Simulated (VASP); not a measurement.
# Timings for Hg12PTe11: PBE and r²SCAN

The system is a supercell of composition Hg12PTe11 with a charge of −1 per cell. A run at the r²SCAN level (24 atoms, 3×3×2 k mesh) took 3.5 min in VASP, on one NVIDIA H100 GPU and 4 MPI ranks on an AMD EPYC 7R13 (Zen 3).

Cell: 24 atoms, edges of 9.311, 9.311 and 10.423 Å, angles of 90°, 90° and 120°, 32.61 Å³ per atom. Single points with forces and stress, run with VASP 6.6.1. Settings: a 3×3×2 k mesh; no spin polarisation.

| Method | Basis | Largest force (eV/Å) | Wall time | Hardware | Notes |
| --- | --- | --- | --- | --- | --- |
| PBE | PAW (Hg, P, Te), 400 eV | 0.040 | 12 min | 1 MPI rank, Intel Xeon (Emerald Rapids) |  |
| r²SCAN | PAW (Hg, P, Te), 440 eV | 0.152 | 3.5 min | 1 × NVIDIA H100 + 4 MPI ranks, AMD EPYC 7R13 (Zen 3) | also field gradients |

No cost ratio is given, since the runs differ in hardware and settings. The time of r²SCAN includes a first step with PBE, which took 87 s. A busy host probably lengthened the run of r²SCAN.

Each step of the r²SCAN run was launched with `mpirun -np 4 vasp_std > vasp.out`.

Each time is the wall time of a single run on a shared host, where other jobs can slow it. Other jobs may have used the GPU too. The results hold for the settings shown, and need not be converged.
